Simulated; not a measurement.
# What r²SCANh and r²SCAN cost for C4H13BSi

C4H13BSi (SMILES CC(C)(C)B[SiH3]) has 19 atoms, and is taken here as neutral and with spin multiplicity 1. A geometry optimisation at the r²SCAN/6-31G* level (120 basis functions) took 43 s, on 2 threads of an Arm Neoverse V2. Every run below took under a minute.

Neighbour distances at the start include: B–Si 1.96 Å, C–C 1.51 to 1.57 Å, B–C 1.61 Å, Si–H 1.45 to 1.47 Å. Geometry optimisations, computed with an electronic-structure code.

| Method | Basis | Energy (hartree) | Dipole (D) | Wall time | Hardware | Notes |
| --- | --- | --- | --- | --- | --- | --- |
| r²SCAN | 6-31G* (120 functions) | −474.38165 | 1.33 | 43 s | 2 threads, Arm Neoverse V2 |  |
| r²SCANh-D4 | STO-3G (47 functions) | −468.91382 | 0.54 | 19 s | 2 threads, Arm Neoverse V1 | no search from other starts |

No cost ratio is given, since the runs differ in hardware and settings.

The r²SCAN/6-31G* run was launched with `dft run input.yaml --threads 2 --pin off --max-ram 3072MiB --backend cpu --events-out ev --progress --plain --runs-dir out`.

Times are wall-clock times, each measured once on a shared host, where other jobs can slow it. The program was a development build of December 2026, and later builds may differ in speed. Unless noted, its times include a search for a lower state from other starts. The results hold for the settings shown, and need not be converged.
